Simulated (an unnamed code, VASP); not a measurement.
# How long does r²SCAN take for Rh2O3?

The system is a crystal of composition Rh2O3. A relaxation of cell and atoms at the r²SCAN+rVV10 level (10 atoms, 8×8×4 k mesh) finished in 2.1 min in the unnamed code, on 4 threads of an Arm Neoverse V2.

Starting cell: 10 atoms, space group C2/m, edges of 6.290, 6.290 and 6.375 Å, angles of 115.2°, 115.2° and 27.7°, 10.53 Å³ per atom. Relaxation of cell and atoms, run with the unnamed code. Settings: plane waves to 500 eV with PAW; an 8×8×4 k mesh; no spin polarisation. r²SCAN+rVV10 took 2.1 min on 4 threads of an Arm Neoverse V2. Result: relaxed volume 10.60 Å³/atom, no gap.

The cell is the same as at the start above. Single point with forces and stress, run with VASP 6.6.1. Settings: plane waves to 600 eV with PAW (O, Rh_pv); an 8×8×4 k mesh; no spin polarisation; PBEsol. Result: no gap, pressure −0.2 GPa, largest force 0.029 eV/Å.

The r²SCAN+rVV10 run was launched with `dft run input.yaml --threads 4 --pin off --max-ram 4608MiB --backend cpu --events-out ev --progress --plain --runs-dir out`.

Times are wall-clock times, each measured once on a host shared with other jobs, which makes it rough. The unnamed code was a development build of December 2026, and later builds may differ in speed. The results hold for the settings shown, and need not be converged.
